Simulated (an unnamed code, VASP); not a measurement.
# What PBE cost for SrFe2P2

The system is a crystal of composition SrFe2P2.

Cell: 5 atoms, space group I4/mmm, edges of 6.272 Å, angles of 144.8°, 144.8° and 50.6°, 16.29 Å³ per atom. Single points with forces and stress, computed with the unnamed code. Settings: a 14×14×14 k mesh; no spin polarisation. Each run used 1 thread of an Arm Neoverse V1.

| Method | Basis | Gap (eV) | Pressure (GPa) | Largest force (eV/Å) | Wall time | Notes |
| --- | --- | --- | --- | --- | --- | --- |
| PBE | PAW, 420 eV | none | 2.9 | 0.473 | 52 s | also populations and fields on a grid |
| PBEsol | PAW, 420 eV | none | −2.1 | 0.188 | 57 s | also populations and fields on a grid |
| r²SCAN | PAW, 500 eV | none | 0.1 | 0.052 | 1.9 min |  |

No ratio to PBE is drawn for r²SCAN, since the runs differ in settings.

Another cell: 5 atoms, space group I4/mmm, edges of 4.156, 4.156 and 5.596 Å, angles of 68.2°, 68.2° and 90°, 16.45 Å³ per atom. Single point with forces and stress, run with VASP 6.6.1. Settings: plane waves to 520 eV with PAW (Fe, P, Sr_sv); a 3×3×3 k mesh; no spin polarisation. HSE06 result: no gap, pressure −15.3 GPa, largest force 4.346 eV/Å.

The forces show that the atoms are well away from equilibrium.

Each step of the HSE06 run was launched with `mpirun -np 1 vasp_std > vasp.out`.

Times are wall-clock times, each measured once on a shared host, where other jobs can slow it. The unnamed code was a development build of December 2026, and later builds may differ in speed. The 3×3×3 mesh is coarse, and a denser one would cost more. Results belong to these settings; their convergence is not shown here.
